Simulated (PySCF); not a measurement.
# BHO2 at 2 levels of theory: results, times and hardware

The system is BHO2 in a periodic box. A run at the G₀W₀@PBE0 level (4 atoms, 1×1×1 k mesh) finished in 8.8 s in PySCF, on 2 threads of an Intel Xeon at 2.7 GHz, building on an earlier run. Every run below took under a minute.

Cell: 4 atoms, edges of 12.000, 10.000 and 11.000 Å, angles of 90°. Single points, computed with PySCF 2.14.0. Settings: Gaussian basis 6-31g* (all-electron); a 1×1×1 k mesh; no spin polarisation; integrals read from an earlier run. Hardware for each run: 2 threads of an Intel Xeon at 2.7 GHz.
- RPA@PBE (3 frozen bands; time includes a second solve with a finite-size correction): 16 s; correlation energy −4.258 eV/atom
- G₀W₀@PBE0 (3 frozen bands): 8.8 s; gap 14.71 eV

No cost ratio is given, because of a start from an earlier run. The 14.71 eV of G₀W₀@PBE0 is a quasiparticle gap; its starting point has 9.82 eV.

The G₀W₀@PBE0 run was launched with `OMP_NUM_THREADS=2 python -u run.py > log`.

Each time is the wall time of a single run on a host shared with other jobs, which makes it rough. Gaps lie between the cell's highest filled and lowest empty level on the k mesh. Results belong to these settings; their convergence is not shown here.
